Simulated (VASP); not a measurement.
# How long does r²SCAN take for K3MgCPO7?

The system is a periodic cell of composition K3MgCPO7. A run at the r²SCAN level (26 atoms, 4×3×2 k mesh) needed 40 min in VASP, with 1 MPI rank on an Intel Xeon Platinum 8488C (Sapphire Rapids).

Cell: 26 atoms, space group P2_1/m, edges of 5.652, 6.929 and 9.624 Å, angles of 90°, 90.3° and 90°, 14.50 Å³ per atom. Single points with forces, stress and field gradients, computed with VASP 6.6.1. Settings: plane waves to 520 eV with PAW (C, K_sv, Mg, O, P); a 4×3×2 k mesh; no spin polarisation.

| Method | Gap (eV) | Pressure (GPa) | Largest force (eV/Å) | Wall time | Hardware |
| --- | --- | --- | --- | --- | --- |
| PBE | 4.44 | −0.1 | 0.209 | 1.8 min | 1 × NVIDIA H100 + 1 MPI rank, AMD EPYC 7R13 (Zen 3) |
| r²SCAN | 5.02 | −3.9 | 0.572 | 40 min | 1 MPI rank, Intel Xeon Platinum 8488C (Sapphire Rapids) |

No cost ratio is given, since the runs differ in hardware and settings. From PBE to r²SCAN the gap goes from 4.44 to 5.02 eV. The time of r²SCAN includes a first step with PBE, which took 11 min. A busy host probably lengthened the run of PBE.

Each step of the r²SCAN run was launched with `mpirun -np 1 vasp_std > vasp.out`.

Each time is the wall time of a single run on a host shared with other jobs, which makes it rough. Other jobs may have used the GPU too. Gaps are read on the k mesh, which can miss the band edges. The results hold for the settings shown, and need not be converged.
